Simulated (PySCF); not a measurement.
# C5H5FN2 at 2 levels of theory: results, times and hardware

C5H5FN2 (SMILES FCc1ccnnc1) has 13 atoms, and is taken here as neutral and with spin multiplicity 1. An NMR calculation at the PBE0/pcSseg-1 level (161 basis functions) finished in 28 s in PySCF, on 1 thread of an Arm Neoverse N1. Every run below took under a minute.

Neighbour distances include: C–F 1.37 Å, N–N 1.30 Å, C–N 1.31 to 1.32 Å, C–C 1.38 to 1.50 Å. NMR calculations, run with PySCF 2.14.0 (with in-house routines). Settings: density fitting. Hardware for each run: 1 thread of an Arm Neoverse N1.

| Method | Basis | Mean C shielding (ppm) | Mean H shielding (ppm) | HOMO–LUMO gap (eV) | Wall time | Notes |
| --- | --- | --- | --- | --- | --- | --- |
| B97-D | MINI (45 functions) | 122.1 | 22.50 | 2.06 | 9.4 s |  |
| PBE0 | pcSseg-1 (161 functions) | 55.5 | 24.02 | 5.30 | 28 s | also field gradients |

No ratio is drawn from the two times, since the runs differ in settings.

Times are wall-clock times, each measured once on a shared host, where other jobs can slow it. The results hold for the settings shown, and need not be converged.
